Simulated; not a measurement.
# What PBE and CCSD(T) cost for Hg2Te2

Hg2Te2 has 4 atoms, and is taken here as neutral and with spin multiplicity 3, which need not be its ground state. A run at the CCSD(T)/def2-SVP level (116 basis functions) took 3.2 min, on 4 threads of an Arm Neoverse V1, building on an earlier run. Every run below took under five minutes.

Neighbour distances: Hg–Te 2.65 to 2.99 Å. Single points, computed with an electronic-structure code. Settings: unrestricted; no search from other starts; core potential; started from an earlier run. Each run used 4 threads of an Arm Neoverse V1.

| Method | Basis | Energy (hartree) | Correlation energy (hartree) | Wall time | Notes |
| --- | --- | --- | --- | --- | --- |
| PBE-D4 | def2-TZVP (186 functions) | −843.17427 | – | 7.5 s |  |
| r²SCAN-D4 | def2-TZVP (186 functions) | −843.45316 | – | 28 s |  |
| BHLYP-D4 | def2-TZVP (186 functions) | −842.74611 | – | 19 s |  |
| PBE0-D4 | def2-TZVP (186 functions) | −843.12638 | – | 14 s |  |
| r²SCANh-D4 | def2-TZVP (186 functions) | −843.38407 | – | 33 s |  |
| MP2 | def2-TZVP (186 functions) | −840.92151 | −1.77098 | 13 s | 8 frozen orbitals |
| CCSD(T) | def2-SVP (116 functions) | −840.04001 | −0.93024 | 3.2 min | 8 frozen orbitals |

No ratio to PBE-D4/def2-TZVP is drawn for the higher levels, because of different settings or a start from an earlier run.

The CCSD(T)/def2-SVP run was launched with `dft run in.yaml --threads 4 --pin off --events-out ev --progress --plain --max-ram 4787MiB`.

Times are wall-clock times, each measured once on a shared host, where other jobs can slow it. The program was a development build of December 2026, and later builds may differ in speed. Results belong to these settings; their convergence is not shown here.
